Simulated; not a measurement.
What PBE and PBE0 cost for Si7

Si7 has 7 atoms, and is taken here as neutral and with spin multiplicity 3, which need not be its ground state. A run at the PBE0-D4/def2-TZVP level (259 basis functions) took 13 s, on 4 threads of an Intel Xeon 6975P-C (Granite Rapids), building on an earlier run. Every run below took under a minute.

Neighbour distances: Si–Si 2.36 to 2.66 Å. Single points, run with an electronic-structure code. Settings: def2-TZVP (259 functions); unrestricted; no search from other starts; started from an earlier run. Each one ran with 4 threads of an Intel Xeon 6975P-C (Granite Rapids).

Method     Energy (hartree)  Wall time
PBE-D4     −2025.48396       3.9 s
revPBE-D4  −2026.11008       4.1 s
r²SCAN-D4  −2026.28074       9.5 s
LC-ωPBE    −2025.70125       14 s
PBE0-D4    −2025.63690       13 s

No ratio to PBE-D4 is drawn for r²SCAN-D4, LC-ωPBE or PBE0-D4, because of a start from an earlier run.

The PBE0-D4 run was launched with:
    dft run in.yaml --threads 4 --pin off --events-out ev --progress --plain --max-ram 4787MiB

Each time is the wall time of a single run on a shared host, where other jobs can slow it. The times of the program are those of a development build of December 2026. Results belong to these settings; their convergence is not shown here.
